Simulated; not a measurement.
# The cost of calculations on BSi96C95

The system is a supercell of composition BSi96C95 with a charge of −1 per cell. A run at the HSE06 level (192 atoms, 1×1×1 shifted k mesh) needed 2.4 min, on one NVIDIA H100 GPU and 4 threads of an AMD EPYC 7R13 (Zen 3). Every run below took under five minutes.

Cell: 192 atoms, edges of 12.312, 15.994 and 10.076 Å, angles of 90°, 10.33 Å³ per atom. Single points with forces, populations and analysis of states, run with an electronic-structure code. Settings: a 1×1×1 shifted k mesh; no spin polarisation; symmetry off. Each run used one NVIDIA H100 GPU and 4 threads of an AMD EPYC 7R13 (Zen 3).
- r²SCAN (plane waves to 500 eV with PAW): 17 s; gap 2.74 eV, largest force 0.083 eV/Å
- HSE06 (plane waves to 420 eV with PAW): 2.4 min; gap 3.28 eV, largest force 0.035 eV/Å

No cost ratio is given, since the runs differ in settings.

The HSE06 run was launched with `dft run in.yaml --threads 4 --pin off --max-ram 42750MiB --runs-dir r --events-out ev --progress --plain --backend cuda --devices 0, --max-vram 37GiB`.

Each time is the wall time of a single run on a shared host, where other jobs can slow it. Other jobs may have used the GPU too. The program was a development build of December 2026, and later builds may differ in speed. Gaps lie between the cell's highest filled and lowest empty level on the k mesh. The results hold for the settings shown, and need not be converged.
